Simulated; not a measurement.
# How long does PBE0 take for C6H6?

C6H6 has 12 atoms, and is taken here with a charge of +1 and with spin multiplicity 2. A run at the PBE0-D4/def2-SVP level (114 basis functions) took 3.0 s, on 4 threads of an Intel Xeon at 2.5 GHz (Skylake/Cascade Lake).

Neighbour distances: C–C 1.28 to 1.40 Å, C–H 1.09 Å. Single points, run with an electronic-structure code. Settings: unrestricted. Hardware for each run: 4 threads of an Intel Xeon at 2.5 GHz (Skylake/Cascade Lake).

| Method | Basis | Energy (hartree) | Wall time | Notes |
| --- | --- | --- | --- | --- |
| LDA | def2-TZVPP | −229.73589 | 4.4 s |  |
| PBE-D4 | def2-TZVPP | −231.61224 | 8.7 s |  |
| r²SCAN-D4 | def2-TZVPP | −231.77304 | 12 s |  |
| B3LYP-D4 | def2-TZVPP | −231.93448 | 11 s |  |
| PBE0-D4 | def2-SVP (114 functions) | −231.37291 | 3.0 s |  |
| ωB97M-V | def2-TZVPP | −231.80255 | 21 s |  |
| B2PLYP | def2-TZVPP | −231.69552 | 16 s | 6 frozen orbitals |

No ratio to PBE-D4/def2-TZVPP is drawn for the higher levels, because of different settings or searches for a lower state.

The PBE0-D4/def2-SVP run was launched with `dft run input.yaml --threads 4 --pin off --max-ram 10240MiB --backend cpu --events-out ev --progress --plain --runs-dir out`.

Each time is the wall time of a single run on a shared host, where other jobs can slow it. The program was a development build of December 2026, and later builds may differ in speed. Unless noted, its times include a search for a lower state from other starts. Results belong to these settings; their convergence is not shown here.
